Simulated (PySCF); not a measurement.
# What LDA and PBE0 cost for C3H5NO2S

C3H5NO2S (SMILES CS(=O)(=O)CC#N) has 12 atoms, and is taken here as neutral and with spin multiplicity 1. An NMR calculation at the PBE0/pcSseg-1 level (151 basis functions) needed 20 s in PySCF, on 1 thread of an Arm Neoverse V1. Every run below took under a minute.

Neighbour distances include: S–O 1.43 Å, C–S 1.81 to 1.85 Å, C–N 1.14 Å, C–C 1.42 Å. NMR calculations with field gradients, run with PySCF 2.14.0 (with in-house routines). Settings: density fitting.
- LDA (IGLO-II, 197 functions): 32 s on 1 thread of an Intel Xeon at 2.8 GHz; mean C shielding 111.4 ppm, mean H shielding 28.28 ppm, HOMO–LUMO gap 5.88 eV
- CAM-B3LYP (pcSseg-1, 151 functions): 27 s on 1 thread of an Intel Xeon at 2.8 GHz; mean C shielding 113.3 ppm, mean H shielding 28.57 ppm, HOMO–LUMO gap 10.75 eV
- PBE0 (pcSseg-1, 151 functions; also fields on a grid): 20 s on 1 thread of an Arm Neoverse V1; mean C shielding 116.5 ppm, mean H shielding 28.46 ppm, HOMO–LUMO gap 8.27 eV

No ratio to LDA/IGLO-II is drawn for CAM-B3LYP/pcSseg-1 or PBE0/pcSseg-1, since the runs differ in hardware or settings.

Times are wall-clock times, each measured once on a host shared with other jobs, which makes it rough. Results belong to these settings; their convergence is not shown here.
